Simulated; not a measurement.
# What HF and r²SCAN cost for CH5AlBeSn

CH5AlBeSn has 9 atoms, and is taken here as neutral and with spin multiplicity 1. A run at the r²SCAN-D4/def2-SVP level (92 basis functions) needed 4.2 s, on 1 thread of an Intel Xeon at 2.5 GHz (Skylake/Cascade Lake). Every run below took under ten seconds.

Neighbour distances include: Al–Sn 2.80 Å, Sn–C 2.15 Å, Al–C 2.06 Å, Be–Al 2.59 Å. Single points, computed with an electronic-structure code. Each run used 1 thread of an Intel Xeon at 2.5 GHz (Skylake/Cascade Lake).
- r²SCAN-D4 (def2-SVP, 92 functions; no search from other starts; core potential): 4.2 s; energy −512.43575 hartree
- HF (STO-3G, 51 functions): 2.1 s; energy −6256.98067 hartree

No cost ratio is given, since the runs differ in settings.

The r²SCAN-D4/def2-SVP run was launched with `dft run input.yaml --threads 1 --pin off --max-ram 2610MiB --events-out events.jsonl --progress --plain --runs-dir runs`.

Each time is the wall time of a single run on a host shared with other jobs, which makes it rough. The program was a development build of December 2026, and later builds may differ in speed. Unless noted, its times include a search for a lower state from other starts. Results belong to these settings; their convergence is not shown here.
